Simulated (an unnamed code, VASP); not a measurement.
# Timings for RuIr: PBE, B3LYP and more

The system is a crystal of composition RuIr. A relaxation of cell and atoms at the B3LYP level (2 atoms, 6×6×3 k mesh) took 31 s in the unnamed code, on one NVIDIA H100 GPU and 2 threads of an AMD EPYC 7R13 (Zen 3).

Starting cell: 2 atoms, space group P-6m2, edges of 2.725, 2.725 and 4.331 Å, angles of 90°, 90° and 120°, 13.92 Å³ per atom. Relaxations of cell and atoms, run with the unnamed code. Settings: no spin polarisation.

| Method | Basis | k mesh | Relaxed volume (Å³/atom) | Gap (eV) | Wall time | Hardware |
| --- | --- | --- | --- | --- | --- | --- |
| LDA | PAW, 420 eV | 11×11×6 | 13.47 | none | 12 s | 2 threads, Arm Neoverse V1 |
| PBE | PAW, 420 eV | 11×11×6 | 14.13 | none | 10 s | 2 threads, Arm Neoverse V1 |
| r²SCAN | PAW, 500 eV | 11×11×6 | 13.85 | none | 24 s | 2 threads, Arm Neoverse V1 |
| B3LYP | PAW, 420 eV | 6×6×3 | 14.27 | none | 31 s | 1 × NVIDIA H100 + 2 threads, AMD EPYC 7R13 (Zen 3) |
| HSE06 | PAW, 420 eV | 6×6×3 | 13.65 | none | 45 s | 1 × NVIDIA H100 + 2 threads, AMD EPYC 7R13 (Zen 3) |

No ratio to PBE is drawn for r²SCAN, B3LYP or HSE06, since the runs differ in hardware or settings.

The cell is the same as at the start above. Single points with forces and stress, computed with VASP 6.6.1. Settings: no spin polarisation.

| Method | Basis | k mesh | Gap (eV) | Pressure (GPa) | Hardware | Notes |
| --- | --- | --- | --- | --- | --- | --- |
| PBE | PAW (Ir, Ru_pv), 520 eV | 9×9×4 | none | 5.9 | 1 MPI rank, AMD EPYC 9R45 (Zen 5) |  |
| r²SCAN | PAW (Ir, Ru_pv), 520 eV | 6×6×4 | none | 1.7 | 1 MPI rank, Intel Xeon Platinum 8559C (Emerald Rapids) |  |
| HF | PAW (Ir, Ru_pv), 400 eV | 6×6×3 | none | −9.1 | 1 MPI rank, Intel Xeon Platinum 8488C (Sapphire Rapids) |  |
| PBE0 | PAW (Ir, Ru_pv), 400 eV | 6×6×4 | none | −6.6 | 1 MPI rank, AMD EPYC 7R13 (Zen 3) | also fields on a grid |

Each step of the PBE0 run was launched with `mpirun -np 1 vasp_std > vasp.out`.

Times are wall-clock times, each measured once on a shared host, where other jobs can slow it. Other jobs may have used the GPU too. The unnamed code was a development build of December 2026, and later builds may differ in speed. The 6×6×3 mesh is coarse, and a denser one would cost more. Results belong to these settings; their convergence is not shown here.
